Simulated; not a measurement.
MnB31P32 at 2 levels of theory: results, times and hardware

The system is a supercell of composition MnB31P32 with a charge of +3 per cell. A run at the HSE06 level (64 atoms, 1×1×1 shifted k mesh) finished in 18 s, on one NVIDIA GB200 GPU and 8 threads of an Arm Neoverse V2.

Cell: 64 atoms, edges of 9.040 Å, angles of 90°, 11.54 Å³ per atom. Single point with forces, populations and analysis of states, computed with an electronic-structure code. Settings: plane waves to 420 eV with PAW; a 1×1×1 shifted k mesh; spin-polarised; symmetry off; total moment held. HSE06 took 18 s on one NVIDIA GB200 GPU and 8 threads of an Arm Neoverse V2. Result: largest force 0.948 eV/Å.

At one k point in this cell, the results of HSE06 may be off. The forces show that the atoms are well away from equilibrium.

Starting cell: 64 atoms, edges of 9.040 Å, angles of 90°, 11.54 Å³ per atom. Its atoms' positions may differ from those above. Relaxation of the atoms, run with an electronic-structure code. Further output: populations. Settings: plane waves to 420 eV with PAW; a 1×1×1 shifted k mesh; spin-polarised; symmetry off. PBEsol took 70 s on 7 threads of an Arm Neoverse V2. Result: gap 0.10 eV, net moment 3.00 μB.

The HSE06 run was launched with:
    dft run in.yaml --threads 8 --pin off --max-ram 118750MiB --runs-dir r --events-out ev --progress --plain --backend cuda --devices 0, --max-vram 170GiB

Times are wall-clock times, each measured once on a shared host, where other jobs can slow it. Other jobs may have used the GPU too. The program was a development build of December 2026, and later builds may differ in speed. With spin, its times can include a search for a lower state. Gaps lie between the cell's highest filled and lowest empty level on the k mesh. Results belong to these settings; their convergence is not shown here.
